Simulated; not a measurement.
# C5H6O2S at 2 levels of theory: results, times and hardware

C5H6O2S (SMILES O=C(O)C1CC=CS1) has 14 atoms, and is taken here as neutral and with spin multiplicity 3, which need not be its ground state. A run at the PBE0/def2-SVPD level (221 basis functions) finished in 11 s, on 4 threads of an Arm Neoverse V2. Every run below took under a minute.

Neighbour distances include: C–S 1.76 to 1.86 Å, C–O 1.21 to 1.35 Å, C–C 1.34 to 1.54 Å, O–H 0.97 Å. Single point, run with an electronic-structure code. Settings: def2-SVPD (221 functions); unrestricted. PBE0 took 11 s on 4 threads of an Arm Neoverse V2. Result: energy −741.78034 hartree.

Another geometry was used too. Neighbour distances include: C–S 1.75 to 1.85 Å, C–O 1.20 to 1.34 Å, C–C 1.32 to 1.53 Å, O–H 0.97 Å. Single point, computed with an electronic-structure code. Settings: def2-SVP (146 functions); unrestricted; no search from other starts. r²SCAN-D4 took 3.6 s on 4 threads of an Arm Neoverse V2. Result: energy −742.05962 hartree.

The PBE0/def2-SVPD run was launched with `dft run input.yaml --threads 4 --pin off --max-ram 7830MiB --events-out events.jsonl --progress --plain --runs-dir runs`.

Each time is the wall time of a single run on a host shared with other jobs, which makes it rough. The program was a development build of December 2026, and later builds may differ in speed. Unless noted, its times include a search for a lower state from other starts. The results hold for the settings shown, and need not be converged.
